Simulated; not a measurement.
# Zr3PdSe4 at 2 levels of theory: results, times and hardware

The system is a crystal of composition Zr3PdSe4. A run at the r²SCAN level (16 atoms, 6×6×6 k mesh) took 3.0 min, on 1 thread of an Arm Neoverse V2. Every run below took under ten minutes.

Starting cell: 16 atoms, space group P6_3/mmc, edges of 7.401, 7.401 and 6.949 Å, angles of 90°, 90° and 120°, 20.60 Å³ per atom. Relaxation of cell and atoms, run with an electronic-structure code. Settings: plane waves to 420 eV with PAW; a 6×6×6 k mesh; no spin polarisation. PBE took 7.8 min on 1 thread of an Arm Neoverse V2. Result: relaxed volume 20.24 Å³/atom, no gap.

Another cell: 16 atoms, space group P6_3/mmc, edges of 7.221, 7.221 and 7.173 Å, angles of 90°, 90° and 120°, 20.24 Å³ per atom. Single point with forces and stress, computed with an electronic-structure code. Settings: plane waves to 500 eV with PAW; a 6×6×6 k mesh; no spin polarisation. r²SCAN took 3.0 min on 1 thread of an Arm Neoverse V2. Result: no gap, pressure −0.6 GPa, largest force 0.018 eV/Å.

The r²SCAN run was launched with `dft run input.yaml --threads 1 --pin off --max-ram 2560MiB --backend cpu --events-out ev --progress --plain --runs-dir out`.

Each time is the wall time of a single run on a shared host, where other jobs can slow it. The program was a development build of December 2026, and later builds may differ in speed. Results belong to these settings; their convergence is not shown here.
